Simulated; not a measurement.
# The cost of calculations on C2H3BeNaO

C2H3BeNaO has 8 atoms, and is taken here as neutral and with spin multiplicity 1. A run at the r²SCAN-D4/def2-SVP level (81 basis functions) took 1.6 s, on 2 threads of an Arm Neoverse V1.

Neighbour distances include: Na–O 2.15 Å, Na–Be 2.30 Å, C–O 1.30 Å, C–C 1.35 Å. Single points, computed with an electronic-structure code. Hardware for each run: 2 threads of an Arm Neoverse V1.
- r²SCAN-D4 (def2-SVP, 81 functions; no search from other starts): 1.6 s; energy −329.92119 hartree
- HF (STO-3G, 32 functions): 0.14 s; energy −324.62080 hartree

No ratio is drawn from the two times, since the runs differ in settings.

The r²SCAN-D4/def2-SVP run was launched with `dft run input.yaml --threads 2 --pin off --max-ram 4350MiB --events-out events.jsonl --progress --plain --runs-dir runs`.

Times are wall-clock times, each measured once on a host shared with other jobs, which makes it rough. The program was a development build of December 2026, and later builds may differ in speed. Unless noted, its times include a search for a lower state from other starts. The results hold for the settings shown, and need not be converged.
